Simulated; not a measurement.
# Si3NH4: results and run times by method

Si3NH4 (SMILES [Si]=N[SiH][SiH3]) has 8 atoms, and is taken here as neutral and with spin multiplicity 2. A run at the CCSD(T)/def2-SVP level (88 basis functions) needed 5.4 s, on 2 threads of an Intel Xeon 6975P-C (Granite Rapids). Every run below took under ten seconds.

Neighbour distances: Si–Si 2.35 Å, Si–N 1.59 to 1.71 Å, Si–H 1.49 to 1.50 Å. Single points, computed with an electronic-structure code. Settings: unrestricted. Each run used 2 threads of an Intel Xeon 6975P-C (Granite Rapids).

| Method | Basis | Energy (hartree) | Correlation energy (hartree) | Dipole (D) | Wall time | Notes |
| --- | --- | --- | --- | --- | --- | --- |
| PBE0 | def2-TZVPD (202 functions) | −925.21453 | – | 1.50 | 6.0 s | also forces |
| MP2 | def2-TZVPP (213 functions) | −924.12559 | −0.52239 | – | 5.4 s | 16 frozen orbitals |
| CCSD(T) | def2-SVP (88 functions) | −923.71581 | −0.48940 | – | 5.4 s | 16 frozen orbitals |

No ratio to PBE0/def2-TZVPD is drawn for MP2/def2-TZVPP or CCSD(T)/def2-SVP, since the runs differ in settings.

Another geometry was used too. Neighbour distances: Si–Si 2.26 Å, Si–N 1.63 to 1.67 Å, Si–H 1.47 to 1.48 Å. Single point, computed with an electronic-structure code. Settings: def2-SVP (88 functions); unrestricted; no search from other starts. r²SCAN-D4 took 1.5 s on 2 threads of an Intel Xeon 6975P-C (Granite Rapids). Result: energy −925.16600 hartree.

The CCSD(T)/def2-SVP run was launched with `dft run input.yaml --threads 2 --pin off --max-ram 4350MiB --events-out events.jsonl --progress --plain --runs-dir runs`.

Each time is the wall time of a single run on a host shared with other jobs, which makes it rough. The times of the program are those of a development build of December 2026. Unless noted, its times include a search for a lower state from other starts. The results hold for the settings shown, and need not be converged.
